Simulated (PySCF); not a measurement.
CH4As2GaN: results and run times by method

CH4As2GaN (SMILES N#[C][Ga]([AsH2])[AsH2]) has 9 atoms, and is taken here as neutral and with spin multiplicity 1. An NMR calculation at the PBE0/pcSseg-1 level (177 basis functions) needed 76 s in PySCF, on 1 thread of an Intel Xeon at 2.5 GHz.

Neighbour distances: Ga–As 2.40 Å, Ga–C 1.96 Å, C–N 1.16 Å, As–H 1.52 Å. NMR calculations, run with PySCF 2.14.0 (with in-house routines). Settings: density fitting. Each one ran with 1 thread of an Intel Xeon at 2.5 GHz.

Method  Basis                     Mean C shielding (ppm)  Mean H shielding (ppm)  HOMO–LUMO gap (eV)  Wall time  Notes
PBE0    pcSseg-1 (177 functions)  52.5                    28.83                   5.04                76 s       also field gradients
WP04    pcSseg-0 (101 functions)  36.8                    30.63                   4.45                23 s       continuum solvent, dimethylsulfoxide

No cost ratio is given, since the runs differ in settings.

Times are wall-clock times, each measured once on a shared host, where other jobs can slow it. Results belong to these settings; their convergence is not shown here.
